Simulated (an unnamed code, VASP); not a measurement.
# InSi11O23: results and run times by method

The system is a supercell of composition InSi11O23. A run at the HSE06 level (35 atoms, 1×1×1 shifted k mesh) finished in 59 s in the unnamed code, on 8 threads of an Intel Xeon Platinum 8259CL (Cascade Lake).

Cell: 35 atoms, edges of 7.454, 7.454 and 10.042 Å, angles of 70.3°, 70.3° and 71.4°, 13.75 Å³ per atom. Single points with forces, computed with the unnamed code. Settings: spin-polarised; total moment held. Hardware for each run: 8 threads of an Intel Xeon Platinum 8259CL (Cascade Lake).

| Method | Basis | k mesh | Gap (eV) | Largest force (eV/Å) | Net moment (μB) | Wall time |
| --- | --- | --- | --- | --- | --- | --- |
| LDA | PAW (an earlier set), 420 eV | 1×1×1 shifted | 0.61 | 0.419 | 1.00 | 4.4 s |
| PBE | PAW (an earlier set), 420 eV | 2×2×2 shifted | 0.88 | 0.018 | 1.00 | 11 s |
| r²SCAN | PAW (an earlier set), 500 eV | 1×1×1 shifted | 1.49 | 0.510 | 1.00 | 11 s |
| HSE06 | PAW (an earlier set), 420 eV | 1×1×1 shifted | 2.21 | 0.779 | 1.00 | 59 s |

No ratio to PBE is drawn for r²SCAN or HSE06, since the runs differ in settings. From LDA to HSE06 the gap goes from 0.61 to 2.21 eV.

Cell: 35 atoms, edges of 7.454, 7.454 and 10.042 Å, angles of 70.3°, 70.3° and 71.4°, 13.75 Å³ per atom. Its atoms' positions may differ from those above. Single point with forces, stress and populations, run with VASP 6.6.1. Settings: plane waves to 580 eV with PAW (In_d, O, Si); a 1×1×1 k mesh; spin-polarised; total moment held; r²SCANh (PRECFOCK = Fast). Result: pressure −5.8 GPa, largest force 0.751 eV/Å, net moment 1.00 μB.

The forces show that the atoms are well away from equilibrium.

The HSE06 run was launched with `dft run input.yaml --threads 8 --pin off --max-ram 18841MiB --backend cpu --events-out ev --progress --plain --runs-dir out`.

Each time is the wall time of a single run on a shared host, where other jobs can slow it. The unnamed code was a development build of December 2026, and later builds may differ in speed. With spin, its times can include a search for a lower state. Gaps lie between the cell's highest filled and lowest empty level on the k mesh. The 1×1×1 mesh is coarse, and a denser one would cost more. Results belong to these settings; their convergence is not shown here.
